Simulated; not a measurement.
# What r²SCAN and CCSD(T) cost for C4H3BrN2O

C4H3BrN2O (SMILES O=Cc1nc(Br)c[nH]1) has 11 atoms, and is taken here as neutral and with spin multiplicity 1. A run at the CCSD(T)/def2-SVP level (145 basis functions) needed 74 s, on 2 threads of an Arm Neoverse V2. Every run below took under five minutes.

Neighbour distances include: C–Br 1.88 Å, C–O 1.23 Å, C–N 1.34 to 1.38 Å, C–C 1.40 to 1.46 Å. Single points, computed with an electronic-structure code. Hardware for each run: 2 threads of an Arm Neoverse V2.
- MP2 (def2-TZVPP, 307 functions; 16 frozen orbitals): 17 s; energy −2911.03114 hartree, correlation energy −1.53190 hartree
- CCSD(T) (def2-SVP, 145 functions; 16 frozen orbitals): 74 s; energy −2910.11971 hartree, correlation energy −1.32242 hartree

No cost ratio is given, since the runs differ in settings.

Another geometry was used too. Neighbour distances include: C–Br 1.87 Å, C–O 1.21 Å, C–N 1.32 to 1.37 Å, C–C 1.38 to 1.45 Å. Single point, computed with an electronic-structure code. Settings: def2-SVP (145 functions); no search from other starts. r²SCAN-D4 took 3.6 s on 2 threads of an Arm Neoverse V2. Result: energy −2912.35607 hartree, HOMO–LUMO gap 3.50 eV.

The CCSD(T)/def2-SVP run was launched with `dft run input.yaml --threads 2 --pin off --max-ram 5220MiB --events-out events.jsonl --progress --plain --runs-dir runs`.

Each time is the wall time of a single run on a shared host, where other jobs can slow it. The times of the program are those of a development build of December 2026. Unless noted, its times include a search for a lower state from other starts. Results belong to these settings; their convergence is not shown here.
